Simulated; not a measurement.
# The cost of calculations on CH6GeO2Si

CH6GeO2Si (SMILES O=[CH][GeH2][SiH2]O) has 11 atoms, and is taken here as neutral and with spin multiplicity 1. A run at the CCSD(T)/def2-SVP level (122 basis functions) finished in 17 s, on 2 threads of an Intel Xeon Platinum 8488C (Sapphire Rapids). Every run below took under a minute.

Neighbour distances include: Ge–Si 2.39 Å, Ge–C 2.02 Å, Si–O 1.66 Å, C–O 1.21 Å. Single points, run with an electronic-structure code. Hardware for each run: 2 threads of an Intel Xeon Platinum 8488C (Sapphire Rapids).
- MP2 (def2-TZVPP, 267 functions; 17 frozen orbitals): 9.6 s; energy −2556.51203 hartree, correlation energy −1.01254 hartree
- CCSD(T) (def2-SVP, 122 functions; 17 frozen orbitals): 17 s; energy −2555.78635 hartree, correlation energy −0.89280 hartree

No cost ratio is given, since the runs differ in settings.

Another geometry was used too. Neighbour distances include: Ge–Si 2.36 Å, Ge–C 2.00 Å, Si–O 1.62 Å, C–O 1.21 Å. Single point, computed with an electronic-structure code. Settings: def2-SVP (122 functions); no search from other starts. r²SCAN-D4 took 1.6 s on 2 threads of an Intel Xeon Platinum 8488C (Sapphire Rapids). Result: energy −2558.03213 hartree, HOMO–LUMO gap 3.49 eV.

The CCSD(T)/def2-SVP run was launched with `dft run input.yaml --threads 2 --pin off --max-ram 5220MiB --events-out events.jsonl --progress --plain --runs-dir runs`.

Each time is the wall time of a single run on a shared host, where other jobs can slow it. The program was a development build of December 2026, and later builds may differ in speed. Unless noted, its times include a search for a lower state from other starts. Results belong to these settings; their convergence is not shown here.
